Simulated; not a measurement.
# How long does r²SCAN take for NbCd3?

The system is a crystal of composition NbCd3. A run at the r²SCAN level (8 atoms, 12×12×2 k mesh) finished in 2.5 min, on 1 thread of an AMD EPYC 9R45 (Zen 5).

Cell: 8 atoms, space group C2/m, edges of 3.009, 3.009 and 19.786 Å, angles of 92.5°, 92.5° and 71.3°, 21.17 Å³ per atom. Single points with forces, stress, bands on a path, DOS, Bader charges, populations and fields on a grid, computed with an electronic-structure code. Settings: a 12×12×2 k mesh; no spin polarisation. Each run used 1 thread of an AMD EPYC 9R45 (Zen 5).
- PBE (plane waves to 420 eV with PAW): 97 s; no gap, pressure 0.0 GPa, largest force 0.006 eV/Å
- r²SCAN (plane waves to 500 eV with PAW): 2.5 min; no gap, pressure −2.1 GPa, largest force 0.116 eV/Å

No cost ratio is given, since the runs differ in settings.

The r²SCAN run was launched with `dft run input.yaml --threads 1 --pin off --max-ram 2560MiB --backend cpu --events-out ev --progress --plain --runs-dir out`.

Times are wall-clock times, each measured once on a host shared with other jobs, which makes it rough. The times of the program are those of a development build of December 2026. Results belong to these settings; their convergence is not shown here.
